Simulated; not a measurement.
# How long does HSE06 take for Ga47N48H?

The system is a supercell of composition Ga47N48H. A run at the HSE06 level (96 atoms, 1×1×1 shifted k mesh) took 53 s, on one NVIDIA H100 GPU and 4 threads of an AMD EPYC 7R13 (Zen 3), building on an earlier run. Every run below took under a minute.

Cell: 96 atoms, edges of 11.150, 11.150 and 10.487 Å, angles of 90°, 90° and 120°, 11.76 Å³ per atom. Single points with forces, run with an electronic-structure code. Settings: a 1×1×1 shifted k mesh; no spin polarisation. Each run used one NVIDIA H100 GPU and 4 threads of an AMD EPYC 7R13 (Zen 3).
- PBE (plane waves to 420 eV with PAW (an earlier set); started from an earlier run): 7.5 s; no gap, largest force 0.020 eV/Å
- r²SCAN (plane waves to 500 eV with PAW (an earlier set)): 12 s; no gap, largest force 0.281 eV/Å
- HSE06 (plane waves to 420 eV with PAW (an earlier set); started from an earlier run; also populations and analysis of states): 53 s; gap 0.25 eV, largest force 0.386 eV/Å

No ratio to PBE is drawn for r²SCAN or HSE06, since the runs differ in settings. HSE06 gives a gap of 0.25 eV where PBE gives none. At one k point in this cell, the results of HSE06 may be off.

Times are wall-clock times, each measured once on a host shared with other jobs, which makes it rough. Other jobs may have used the GPU too. The program was a development build of December 2026, and later builds may differ in speed. Gaps lie between the cell's highest filled and lowest empty level on the k mesh. The 1×1×1 mesh is coarse, and a denser one would cost more. The results hold for the settings shown, and need not be converged.
